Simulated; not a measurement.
# The cost of calculations on Hf3N3

Hf3N3 has 6 atoms, and is taken here with a charge of −1 and with spin multiplicity 3, which need not be its ground state. A run at the PBE0-D4/def2-TZVPD level (240 basis functions) took 24 s, on 4 threads of an Arm Neoverse V1. Every run below took under a minute.

Neighbour distances: Hf–Hf 2.78 to 2.92 Å, Hf–N 1.91 to 2.19 Å, N–N 1.39 Å. Single points, computed with an electronic-structure code. Settings: def2-TZVPD (240 functions); unrestricted; no search from other starts; core potential. Each one ran with 4 threads of an Arm Neoverse V1.
- PBE-D4 (started from an earlier run): 11 s; energy −308.31457 hartree
- r²SCAN-D4 (started from an earlier run): 29 s; energy −308.38438 hartree
- PBE0-D4: 24 s; energy −308.17384 hartree

No ratio to PBE-D4 is drawn for r²SCAN-D4 or PBE0-D4, because of different settings or a start from an earlier run. The highest filled level lies above zero in at least one run, where the extra charge is then held only by the finite basis. ⟨S²⟩ of the unrestricted determinant reaches 2.35, against 2.00 for a pure spin state.

The PBE0-D4 run was launched with `dft run in.yaml --threads 4 --pin off --events-out ev --progress --plain --max-ram 8704MiB`.

Each time is the wall time of a single run on a shared host, where other jobs can slow it. The times of the program are those of a development build of December 2026. The results hold for the settings shown, and need not be converged.
